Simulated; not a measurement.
# Timings for CH2LiN: r²SCAN and PBE0

CH2LiN (SMILES [Li][N]=C) has 5 atoms, and is taken here as neutral and with spin multiplicity 3, which need not be its ground state. A run at the PBE0/def2-TZVPD level (109 basis functions) finished in 7.5 s, on 1 thread of an Arm Neoverse V1. Every run below took under ten seconds.

Neighbour distances: C–N 1.24 Å, Li–N 1.70 Å, C–H 1.11 Å. Single point, run with an electronic-structure code. Settings: def2-TZVPD (109 functions); unrestricted. PBE0 took 7.5 s on 1 thread of an Arm Neoverse V1. Result: energy −101.38038 hartree.

Another geometry was used too. Neighbour distances: C–N 1.24 Å, Li–N 1.68 Å, C–H 1.11 Å. Single point, computed with an electronic-structure code. Settings: def2-SVP (47 functions); unrestricted; no search from other starts. r²SCAN-D4 took 2.4 s on 1 thread of an Arm Neoverse V1. Result: energy −101.34071 hartree.

The PBE0/def2-TZVPD run was launched with `dft run input.yaml --threads 1 --pin off --max-ram 2610MiB --events-out events.jsonl --progress --plain --runs-dir runs`.

Times are wall-clock times, each measured once on a shared host, where other jobs can slow it. The program was a development build of December 2026, and later builds may differ in speed. Unless noted, its times include a search for a lower state from other starts. Results belong to these settings; their convergence is not shown here.
